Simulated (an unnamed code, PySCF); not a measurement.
# The cost of calculations on C6H8N2

C6H8N2 (SMILES Cc1ccc(N)cn1) has 16 atoms, and is taken here as neutral and with spin multiplicity 1. A run at the CCSD(T)/def2-SVP level (152 basis functions) needed 2.0 min in the unnamed code, on 2 threads of an Intel Xeon at 2.5 GHz (Skylake/Cascade Lake).

Neighbour distances: C–N 1.33 to 1.38 Å, C–C 1.39 to 1.50 Å, N–H 1.01 Å, C–H 1.09 to 1.10 Å. Single points, computed with the unnamed code. Hardware for each run: 2 threads of an Intel Xeon at 2.5 GHz (Skylake/Cascade Lake).
- MP2 (def2-TZVPP, 360 functions; 8 frozen orbitals): 51 s; energy −342.26053 hartree, correlation energy −1.37247 hartree
- CCSD(T) (def2-SVP, 152 functions; 8 frozen orbitals): 2.0 min; energy −341.73164 hartree, correlation energy −1.22093 hartree

No ratio is drawn from the two times, since the runs differ in settings.

Another geometry was used too. Neighbour distances: C–N 1.32 to 1.38 Å, C–C 1.38 to 1.50 Å, N–H 1.01 Å, C–H 1.08 to 1.09 Å. NMR calculation, run with PySCF 2.14.0 (with in-house routines). Settings: pcSseg-1 (176 functions); density fitting; CAM-B3LYP. Result: mean C shielding 62.9 ppm, mean H shielding 27.24 ppm, HOMO–LUMO gap 7.85 eV.

Neighbour distances: C–N 1.32 to 1.38 Å, C–C 1.38 to 1.50 Å, N–H 1.01 Å, C–H 1.08 to 1.09 Å. Single point, run with the unnamed code. Settings: def2-SVP (152 functions); no search from other starts. r²SCAN-D4 took 3.9 s on 2 threads of an Arm Neoverse V2. Result: energy −342.51320 hartree, HOMO–LUMO gap 3.97 eV.

The CCSD(T)/def2-SVP run was launched with `dft run input.yaml --threads 2 --pin off --max-ram 5220MiB --events-out events.jsonl --progress --plain --runs-dir runs`.

Times are wall-clock times, each measured once on a host shared with other jobs, which makes it rough. The unnamed code was a development build of December 2026, and later builds may differ in speed. Unless noted, its times include a search for a lower state from other starts. Results belong to these settings; their convergence is not shown here.
